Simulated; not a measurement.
# The cost of calculations on CH5CaN

CH5CaN (SMILES [CH3][Ca][NH2]) has 8 atoms, and is taken here as neutral and with spin multiplicity 3, which need not be its ground state. A run at the PBE0/def2-TZVPD level (155 basis functions) took 37 s, on 1 thread of an AMD EPYC (Zen 3). Every run below took under a minute.

Neighbour distances: Ca–N 2.14 Å, Ca–C 2.42 Å, N–H 1.02 Å, C–H 1.11 Å. Single point, run with an electronic-structure code. Settings: def2-TZVPD (155 functions); unrestricted. PBE0 took 37 s on 1 thread of an AMD EPYC (Zen 3). Result: energy −773.08832 hartree.

Another geometry was used too. Neighbour distances: Ca–N 2.09 Å, Ca–C 2.33 Å, N–H 1.02 Å, C–H 1.09 Å. Single point, run with an electronic-structure code. Settings: def2-SVP (77 functions); unrestricted; no search from other starts. r²SCAN-D4 took 9.6 s on 1 thread of an AMD EPYC (Zen 3). Result: energy −773.09741 hartree.

The PBE0/def2-TZVPD run was launched with `dft run input.yaml --threads 1 --pin off --max-ram 2610MiB --events-out events.jsonl --progress --plain --runs-dir runs`.

Times are wall-clock times, each measured once on a host shared with other jobs, which makes it rough. The program was a development build of December 2026, and later builds may differ in speed. Unless noted, its times include a search for a lower state from other starts. The results hold for the settings shown, and need not be converged.
